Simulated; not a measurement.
# C3H9BrSi2: results and run times by method

C3H9BrSi2 (SMILES [SiH3]CC=C[SiH2]Br) has 15 atoms, and is taken here as neutral and with spin multiplicity 1. A run at the r²SCAN-D4/def2-SVP level (155 basis functions) needed 2.6 s, on 4 threads of an Arm Neoverse V1.

Neighbour distances include: Si–Br 2.23 Å, Si–C 1.86 to 1.92 Å, C–C 1.33 to 1.48 Å, Si–H 1.46 Å. Single points, run with an electronic-structure code. Hardware for each run: 4 threads of an Arm Neoverse V1.

| Method | Basis | Energy (hartree) | Wall time | Notes |
| --- | --- | --- | --- | --- |
| r²SCAN-D4 | def2-SVP (155 functions) | −3272.18046 | 2.6 s | no search from other starts |
| HF | STO-3G (60 functions) | −3233.36677 | 0.30 s |  |

No cost ratio is given, since the runs differ in settings.

The r²SCAN-D4/def2-SVP run was launched with `dft run input.yaml --threads 4 --pin off --max-ram 7830MiB --events-out events.jsonl --progress --plain --runs-dir runs`.

Each time is the wall time of a single run on a shared host, where other jobs can slow it. The times of the program are those of a development build of December 2026. Unless noted, its times include a search for a lower state from other starts. The results hold for the settings shown, and need not be converged.
